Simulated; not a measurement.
What HF and r²SCAN cost for CH3FOS2

CH3FOS2 (SMILES OSSCF) has 8 atoms, and is taken here as neutral and with spin multiplicity 1. A run at the r²SCAN-D4/def2-SVP level (93 basis functions) needed 3.0 s, on 1 thread of an Arm Neoverse V2.

Neighbour distances include: S–S 2.02 Å, S–O 1.65 Å, C–S 1.84 Å, C–F 1.36 Å. Single points, computed with an electronic-structure code. Hardware for each run: 1 thread of an Arm Neoverse V2.

Method     Basis                    Energy (hartree)  Wall time  Notes
r²SCAN-D4  def2-SVP (93 functions)  −1010.75486       3.0 s      no search from other starts
HF         STO-3G (36 functions)    −997.34074        0.20 s

No cost ratio is given, since the runs differ in settings.

The r²SCAN-D4/def2-SVP run was launched with:
    dft run input.yaml --threads 1 --pin off --max-ram 2610MiB --events-out events.jsonl --progress --plain --runs-dir runs

Each time is the wall time of a single run on a shared host, where other jobs can slow it. The program was a development build of December 2026, and later builds may differ in speed. Unless noted, its times include a search for a lower state from other starts. The results hold for the settings shown, and need not be converged.
